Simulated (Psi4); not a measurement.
# How long does MP3 take for C2H2BF?

C2H2BF has 6 atoms, and is taken here with a charge of −1 and with spin multiplicity 2. A run at the MP3/6-311+G** level (100 basis functions) needed 17 s in Psi4, on 1 thread of an AMD EPYC 9R45 (Zen 5). Every run below took under five minutes.

Neighbour distances include: B–F 1.32 Å, C–C 1.21 Å, B–C 1.52 Å, C–H 1.07 Å. Single points, computed with Psi4 1.11. Settings: 6-311+G** (100 functions); unrestricted. Each one ran with 1 thread of an AMD EPYC 9R45 (Zen 5).

| Method | Energy (hartree) | Correlation energy (hartree) | Wall time | Notes |
| --- | --- | --- | --- | --- |
| TPSSh | −202.15052 | – | 67 s | also forces |
| DSD-PBEP86 | −201.76091 | – | 22 s | 4 frozen orbitals; density fitting for correlation |
| MP3 | −201.61134 | −0.56966 | 17 s | 4 frozen orbitals |

No ratio to TPSSh is drawn for DSD-PBEP86 or MP3, since the runs differ in settings. The highest filled level lies above zero in at least one run, where the extra charge is then held only by the finite basis.

The MP3 run was launched with `psi4 --qcschema input.json -n 1 --memory 1600MB`.

Each time is the wall time of a single run on a shared host, where other jobs can slow it. Results belong to these settings; their convergence is not shown here.
